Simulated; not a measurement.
# What PBE0 and B3LYP cost for GaH3OBrCl

GaH3OBrCl has 7 atoms, and is taken here as neutral and with spin multiplicity 1. A geometry optimisation at the B3LYP/def2-SVP level (111 basis functions) finished in 55 s, on 4 threads of an Intel Xeon Platinum 8259CL (Cascade Lake). Every run below took under a minute.

Neighbour distances at the start include: Ga–Cl 2.15 Å, Ga–O 1.79 Å, Br–H 1.51 Å, Ga–H 1.55 Å. No bond of normal length joins GaH2OCl and HBr, which come within 2.20 Å. Geometry optimisation, run with an electronic-structure code. Settings: def2-SVP (111 functions). B3LYP took 55 s on 4 threads of an Intel Xeon Platinum 8259CL (Cascade Lake). Result: energy −5035.69565 hartree, dipole 5.07 D.

Neighbour distances at the start include: Ga–Cl 2.22 Å, Ga–O 1.77 Å, Br–H 1.50 Å, Ga–H 1.54 Å. No bond of normal length joins GaH2OCl and HBr, which come within 2.57 Å. Geometry optimisation, run with an electronic-structure code. Settings: def2-SVP (111 functions). PBE0-D4 took 16 s on 4 threads of an Intel Xeon Platinum 8488C (Sapphire Rapids). Result: energy −5034.78391 hartree, dipole 1.23 D.

The B3LYP run was launched with `dft run input.yaml --threads 4 --pin off --max-ram 5120MiB --backend cpu --events-out ev --progress --plain --runs-dir out`.

Times are wall-clock times, each measured once on a host shared with other jobs, which makes it rough. The program was a development build of December 2026, and later builds may differ in speed. Unless noted, its times include a search for a lower state from other starts. Results belong to these settings; their convergence is not shown here.
